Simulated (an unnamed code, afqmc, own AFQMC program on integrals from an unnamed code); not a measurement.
# The cost of calculations on Ge2H7

Ge2H7 has 9 atoms, and is taken here as neutral and with spin multiplicity 2. A run at the CCSD(T)/def2-QZVPP level (388 basis functions) needed 30 s in the unnamed code, on one NVIDIA H100 GPU and 1 thread of an AMD EPYC 7R13 (Zen 3).

Neighbour distances: Ge–H 1.53 to 1.54 Å. No bond of normal length joins GeH3 and GeH4, which come within 1.91 Å. The geometry need not be a minimum. Single points, run with the unnamed code.

| Method | Basis | Energy (hartree) | Correlation energy (hartree) | Wall time | Hardware | Notes |
| --- | --- | --- | --- | --- | --- | --- |
| PBE | cc-pVDZ (89 functions) | −4157.39902 | – | 2.6 s | 1 thread, AMD EPYC 7R13 (Zen 3) | unrestricted |
| revPBE | cc-pVDZ (89 functions) | −4157.73068 | – | 3.3 s | 1 thread, AMD EPYC 7R13 (Zen 3) | unrestricted |
| B97M-V | cc-pVDZ (89 functions) | −4157.27163 | – | 14 s | 1 thread, AMD EPYC 7R13 (Zen 3) | unrestricted |
| r²SCAN | cc-pVDZ (89 functions) | −4158.02560 | – | 7.0 s | 1 thread, AMD EPYC 7R13 (Zen 3) | unrestricted |
| HF | cc-pVDZ (89 functions) | −4154.64355 | – | 2.9 s | 1 thread, AMD EPYC 7R13 (Zen 3) | unrestricted |
| B3LYP | cc-pVDZ (89 functions) | −4158.15421 | – | 4.4 s | 1 thread, AMD EPYC 7R13 (Zen 3) | unrestricted |
| PBE0 | cc-pVDZ (89 functions) | −4157.52000 | – | 4.3 s | 1 thread, AMD EPYC 7R13 (Zen 3) | unrestricted |
| ωB97M-V | cc-pVDZ (89 functions) | −4157.78091 | – | 15 s | 1 thread, AMD EPYC 7R13 (Zen 3) | unrestricted |
| B2PLYP | cc-pVDZ (89 functions) | −4157.19129 | – | 4.8 s | 1 thread, AMD EPYC 7R13 (Zen 3) | 28 frozen orbitals; unrestricted |
| RPA@PBE | cc-pVDZ (89 functions) | −4155.06188 | −0.46350 | 4.3 s | 1 thread, AMD EPYC 7R13 (Zen 3) | 28 frozen orbitals; unrestricted |
| SC-NEVPT2(9,9) | cc-pVDZ (89 functions) | −4154.86300 | – | 31 s | 1 × NVIDIA H100 + 2 threads, AMD EPYC 7R13 (Zen 3) | frozen core; restricted open-shell |
| CCSD(T) | cc-pVDZ (89 functions) | −4154.91836 | −0.27480 | 6.5 s | 1 thread, AMD EPYC 7R13 (Zen 3) | 28 frozen orbitals; unrestricted |
| CCSD(T) | def2-QZVPP (388 functions) | −4155.13935 | −0.34059 | 30 s | 1 × NVIDIA H100 + 1 thread, AMD EPYC 7R13 (Zen 3) | 28 frozen orbitals; unrestricted |
| CCSDT(Q) | cc-pVDZ (89 functions) | −4154.91977 | −0.27621 | 14 s | 1 × NVIDIA H100 + 1 thread, AMD EPYC 7R13 (Zen 3) | 28 frozen orbitals; unrestricted |

No ratio to PBE/cc-pVDZ is drawn for the higher levels, because of different hardware or settings or searches for a lower state. CCSDT(Q)/cc-pVDZ lies 1.41 millihartree below CCSD(T)/cc-pVDZ. A busy host probably lengthened the run of SC-NEVPT2(9,9)/cc-pVDZ.

Another geometry was used too. Neighbour distances: Ge–H 1.53 to 1.80 Å. The geometry need not be a minimum. Single point, run with afqmc (an in-house AFQMC program). Settings: cc-pVDZ (89 functions); unrestricted; 15 correlated electrons; integrals made beforehand; AFQMC/CISD (phaseless, with the CISD trial state; statistical error 0.11 millihartree). Result: energy −4154.92091 hartree.

The CCSD(T)/def2-QZVPP run was launched with `dft run in.yaml --threads 1 --pin off --events-out ev --progress --plain --max-ram 16896MiB --backend cuda --devices 0, --max-vram 18GiB`.

Times are wall-clock times, each measured once on a host shared with other jobs, which makes it rough. Other jobs may have used the GPU too. The unnamed code was a development build of December 2026, and later builds may differ in speed. Unless noted, its times include a search for a lower state from other starts. Results belong to these settings; their convergence is not shown here.
